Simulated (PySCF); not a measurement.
# C8H8O2S: results and run times by method

C8H8O2S (SMILES C=CS(=O)(=O)c1ccccc1) has 19 atoms, and is taken here as neutral and with spin multiplicity 1. An NMR calculation at the PBE0/pcSseg-1 level (234 basis functions) finished in 1.8 min in PySCF, on 1 thread of an Intel Xeon at 2.5 GHz. Every run below took under five minutes.

Neighbour distances: S–O 1.46 Å, C–S 1.78 Å, C–C 1.33 to 1.40 Å, C–H 1.09 Å. NMR calculations, run with PySCF 2.14.0 (with in-house routines). Settings: density fitting.
- PBE0 (pcSseg-1, 234 functions; continuum solvent, chloroform): 1.8 min on 1 thread of an Intel Xeon at 2.5 GHz; mean C shielding 45.4 ppm, mean H shielding 23.76 ppm, HOMO–LUMO gap 6.30 eV
- WP04 (pcSseg-1, 234 functions; continuum solvent, chloroform): 2.1 min on 1 thread of an Intel Xeon at 2.5 GHz; mean C shielding 33.8 ppm, mean H shielding 24.37 ppm, HOMO–LUMO gap 5.32 eV
- ωB97X-D (pcSseg-2, 515 functions): 2.1 min on 2 threads of an Intel Xeon Platinum 8581C (Emerald Rapids); mean C shielding 39.9 ppm, mean H shielding 23.92 ppm, HOMO–LUMO gap 9.69 eV

No ratio to PBE0/pcSseg-1 is drawn for ωB97X-D/pcSseg-2, since the runs differ in hardware and settings.

Each time is the wall time of a single run on a shared host, where other jobs can slow it. Results belong to these settings; their convergence is not shown here.
